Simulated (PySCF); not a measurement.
# CH5F3GeOSi: results and run times by method

CH5F3GeOSi (SMILES F[C](F)(F)[GeH2][O][SiH3]) has 12 atoms, and is taken here as neutral and with spin multiplicity 1. An NMR calculation at the PBE0/pcSseg-1 level (175 basis functions) needed 29 s in PySCF, on 1 thread of an Arm Neoverse V2.

Neighbour distances include: Ge–O 1.76 Å, Ge–C 2.00 Å, Si–O 1.66 Å, C–F 1.34 Å. NMR calculations, computed with PySCF 2.14.0 (with in-house routines). Settings: density fitting. Each one ran with 1 thread of an Arm Neoverse V2.

| Method | Basis | Mean C shielding (ppm) | Mean H shielding (ppm) | HOMO–LUMO gap (eV) | Wall time | Notes |
| --- | --- | --- | --- | --- | --- | --- |
| PBE | pcSseg-2 (356 functions) | 35.2 | 25.77 | 5.82 | 78 s |  |
| PBE0 | pcSseg-1 (175 functions) | 50.7 | 26.14 | 8.38 | 29 s | also field gradients and fields on a grid |

No cost ratio is given, since the runs differ in settings.

Each time is the wall time of a single run on a shared host, where other jobs can slow it. The results hold for the settings shown, and need not be converged.
